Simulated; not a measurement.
# How long does CCSD(T) take for C2H7AlOSi?

C2H7AlOSi has 12 atoms, and is taken here as neutral and with spin multiplicity 1. A run at the CCSD(T)/def2-TZVPP level (275 basis functions) finished in 2.6 min, on 4 threads of an Arm Neoverse V1. Every run below took under five minutes.

Neighbour distances include: Al–Si 2.51 Å, Si–C 2.02 to 2.30 Å, Al–C 2.04 Å, C–O 1.33 Å. Single points, computed with an electronic-structure code. Each one ran with 4 threads of an Arm Neoverse V1.

| Method | Basis | Energy (hartree) | Correlation energy (hartree) | HOMO–LUMO gap (eV) | Dipole (D) | Wall time | Notes |
| --- | --- | --- | --- | --- | --- | --- | --- |
| LDA | def2-TZVPP (275 functions) | −684.08709 | – | 3.10 | – | 1.5 s |  |
| revPBE-D4 | def2-TZVPP (275 functions) | −687.46202 | – | 3.18 | – | 2.4 s |  |
| B97M-V | def2-TZVPP (275 functions) | −687.44730 | – | 3.56 | – | 11 s |  |
| r²SCAN-D4 | def2-TZVPP (275 functions) | −687.45548 | – | 3.52 | 1.87 | 6.0 s | also forces |
| HSE06-D4 | def2-TZVPP (275 functions) | −687.16272 | – | 4.29 | – | 3.9 s |  |
| PBE0-D4 | def2-TZVPP (275 functions) | −687.18417 | – | 5.05 | – | 3.7 s |  |
| r²SCAN0-D4 | def2-TZVPP (275 functions) | −687.42524 | – | 5.28 | – | 6.0 s |  |
| B2PLYP | def2-TZVPP (275 functions) | −687.22222 | – | – | – | 7.0 s | 13 frozen orbitals |
| MP2 | def2-QZVPP (521 functions) | −686.38982 | −0.83024 | – | – | 30 s | 13 frozen orbitals |
| RPA@PBE | def2-TZVPP (275 functions) | −686.79965 | −1.33314 | – | – | 6.5 s | 13 frozen orbitals |
| CCSD(T) | def2-TZVPP (275 functions) | −686.39807 | −0.86134 | – | – | 2.6 min | 13 frozen orbitals |

With matching settings and hardware, B2PLYP/def2-TZVPP took about 4.7 times as long as LDA/def2-TZVPP, RPA@PBE/def2-TZVPP about 4.3 times and CCSD(T)/def2-TZVPP about 100 times. No ratio to LDA/def2-TZVPP is drawn for r²SCAN-D4/def2-TZVPP or MP2/def2-QZVPP, since the runs differ in settings.

The CCSD(T)/def2-TZVPP run was launched with `dft run in.yaml --threads 4 --pin off --events-out ev --progress --plain --max-ram 10444MiB`.

Times are wall-clock times, each measured once on a shared host, where other jobs can slow it. The program was a development build of December 2026, and later builds may differ in speed. Unless noted, its times include a search for a lower state from other starts. The results hold for the settings shown, and need not be converged.
